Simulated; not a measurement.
# GaSiH3Cl2: results and run times by method

GaSiH3Cl2 (SMILES [SiH3][Ga]([Cl])[Cl]) has 7 atoms, and is taken here as neutral and with spin multiplicity 1. A run at the CCSD(T)/def2-QZVPP level (389 basis functions) needed 13 s, on one NVIDIA H100 GPU and 2 threads of an AMD EPYC 7R13 (Zen 3). Every run below took under a minute.

Neighbour distances: Ga–Cl 2.14 Å, Ga–Si 2.40 Å, Si–H 1.48 to 1.49 Å. Single points, computed with an electronic-structure code.

| Method | Basis | Energy (hartree) | Correlation energy (hartree) | HOMO–LUMO gap (eV) | Dipole (D) | Wall time | Hardware | Notes |
| --- | --- | --- | --- | --- | --- | --- | --- | --- |
| BLYP-D4 | def2-TZVPP (216 functions) | −3136.77339 | – | 4.42 | – | 2.6 s | 2 threads, AMD EPYC 7R13 (Zen 3) |  |
| revPBE-D4 | def2-TZVPP (216 functions) | −3136.34860 | – | 4.53 | – | 2.7 s | 2 threads, AMD EPYC 7R13 (Zen 3) |  |
| B97M-V | def2-TZVPP (216 functions) | −3136.02377 | – | 4.89 | – | 10 s | 2 threads, AMD EPYC 7R13 (Zen 3) |  |
| r²SCAN-D4 | def2-TZVPP (216 functions) | −3136.60903 | – | 4.92 | 2.69 | 6.5 s | 2 threads, AMD EPYC 7R13 (Zen 3) | also forces |
| BHLYP-D4 | def2-TZVPP (216 functions) | −3136.69202 | – | 8.20 | – | 5.5 s | 2 threads, AMD EPYC 7R13 (Zen 3) |  |
| HSE06-D4 | def2-TZVPP (216 functions) | −3136.00912 | – | 5.63 | – | 6.5 s | 2 threads, AMD EPYC 7R13 (Zen 3) |  |
| PBE0-D4 | def2-TZVPP (216 functions) | −3136.03201 | – | 6.38 | – | 5.0 s | 2 threads, AMD EPYC 7R13 (Zen 3) |  |
| B2PLYP | def2-TZVPP (216 functions) | −3135.95727 | – | – | – | 8.5 s | 2 threads, AMD EPYC 7R13 (Zen 3) | 24 frozen orbitals |
| RPA@PBE | def2-TZVPP (216 functions) | −3134.22476 | −1.20452 | – | – | 6.0 s | 2 threads, AMD EPYC 7R13 (Zen 3) | 24 frozen orbitals |
| CCSD(T) | def2-TZVPP (216 functions) | −3133.89136 | −0.79955 | – | – | 4.1 s | 1 × NVIDIA H100 + 2 threads, AMD EPYC 7R13 (Zen 3) | 24 frozen orbitals |
| CCSD(T) | def2-QZVPP (389 functions) | −3134.24574 | −1.07985 | – | – | 13 s | 1 × NVIDIA H100 + 2 threads, AMD EPYC 7R13 (Zen 3) | 24 frozen orbitals |

On like hardware and at like settings, B97M-V/def2-TZVPP took about 3.8 times as long as BLYP-D4/def2-TZVPP. No ratio to BLYP-D4/def2-TZVPP is drawn for the other higher levels, because of different hardware or settings or possibly different loads on the hosts.

Another geometry was used too. Neighbour distances: Ga–Cl 2.17 Å, Ga–Si 2.40 Å, Si–H 1.50 Å. Single points, run with an electronic-structure code. Settings: def2-TZVP (177 functions); no search from other starts; started from an earlier run. Hardware for each run: 4 threads of an Arm Neoverse V1.

| Method | Energy (hartree) | Correlation energy (hartree) | HOMO–LUMO gap (eV) | Wall time | Notes |
| --- | --- | --- | --- | --- | --- |
| PBE-D4 | −3135.88679 | – | 4.44 | 1.4 s |  |
| HF | −3133.09068 | – | 11.86 | 1.6 s |  |
| MP2 | −3133.79167 | −0.70095 | – | 2.0 s | 24 frozen orbitals |

No ratio to PBE-D4 is drawn for MP2, because of a start from an earlier run.

The CCSD(T)/def2-QZVPP run was launched with `dft run in.yaml --threads 2 --pin off --events-out ev --progress --plain --max-ram 22528MiB --backend cuda --devices 0, --max-vram 18GiB`.

Times are wall-clock times, each measured once on a host shared with other jobs, which makes it rough. Other jobs may have used the GPU too. The times of the program are those of a development build of December 2026. Unless noted, its times include a search for a lower state from other starts. The results hold for the settings shown, and need not be converged.
